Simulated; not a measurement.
Ge: results and run times by method

The system is a crystal of composition Ge. A run at the r²SCAN level (8 atoms, 6×6×10 k mesh) needed 11 min, on 1 thread of an Arm Neoverse V1.

Cell: 8 atoms, space group Cmmm, edges of 7.847, 7.847 and 4.069 Å, angles of 90°, 90° and 128.5°, 24.52 Å³ per atom. Single points with forces and stress, computed with an electronic-structure code. Settings: no spin polarisation.

Method  Basis        k mesh  Gap (eV)  Pressure (GPa)  Largest force (eV/Å)  Wall time  Hardware                    Notes
LDA     PAW, 420 eV  6×6×10  none      −4.3            0.058                 72 s       4 threads, Arm Neoverse V2  also bands on a path, DOS, Bader charges, populations and fields on a grid
PBE     PAW, 420 eV  4×4×4   0.01      0.2             0.028                 4.2 s      4 threads, Arm Neoverse V2
r²SCAN  PAW, 500 eV  6×6×10  none      −2.7            0.031                 11 min     1 thread, Arm Neoverse V1   also bands on a path, DOS, Bader charges, populations and fields on a grid

No ratio to PBE is drawn for r²SCAN, since the runs differ in hardware and settings.

The r²SCAN run was launched with:
    dft run input.yaml --threads 1 --pin off --max-ram 2560MiB --backend cpu --events-out ev --progress --plain --runs-dir out

Each time is the wall time of a single run on a shared host, where other jobs can slow it. The times of the program are those of a development build of December 2026. Gaps are read on the k mesh, which can miss the band edges. Results belong to these settings; their convergence is not shown here.
